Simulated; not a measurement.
# BSi15O32 at 2 levels of theory: results, times and hardware

The system is a supercell of composition BSi15O32. A run at the r²SCAN level (48 atoms, 3×3×3 k mesh) took 6.2 min, on 4 threads of an Arm Neoverse V2.

Starting cell: 48 atoms, edges of 9.906 Å, angles of 119.6°, 119.6° and 90.7°, 14.40 Å³ per atom. Relaxation of the atoms, run with an electronic-structure code. Further output: populations and field gradients. Settings: plane waves to 420 eV with PAW; a 3×3×3 k mesh; spin-polarised. PBE took 14 min on 4 threads of an Arm Neoverse V2. Result: gap 0.08 eV, net moment 1.00 μB.

Cell: 48 atoms, edges of 9.906 Å, angles of 119.6°, 119.6° and 90.7°, 14.40 Å³ per atom. Its atoms' positions may differ from those above. Single point with forces, stress, populations, fields on a grid and field gradients, computed with an electronic-structure code. Settings: plane waves to 500 eV with PAW; a 3×3×3 k mesh; spin-polarised. r²SCAN took 6.2 min on 4 threads of an Arm Neoverse V2. Result: gap 0.18 eV, pressure −3.9 GPa, largest force 0.308 eV/Å, net moment 1.00 μB.

The r²SCAN run was launched with `dft run input.yaml --threads 4 --pin off --max-ram 10240MiB --backend cpu --events-out ev --progress --plain --runs-dir out`.

Each time is the wall time of a single run on a host shared with other jobs, which makes it rough. The times of the program are those of a development build of December 2026. With spin, its times can include a search for a lower state. Gaps lie between the cell's highest filled and lowest empty level on the k mesh. Results belong to these settings; their convergence is not shown here.
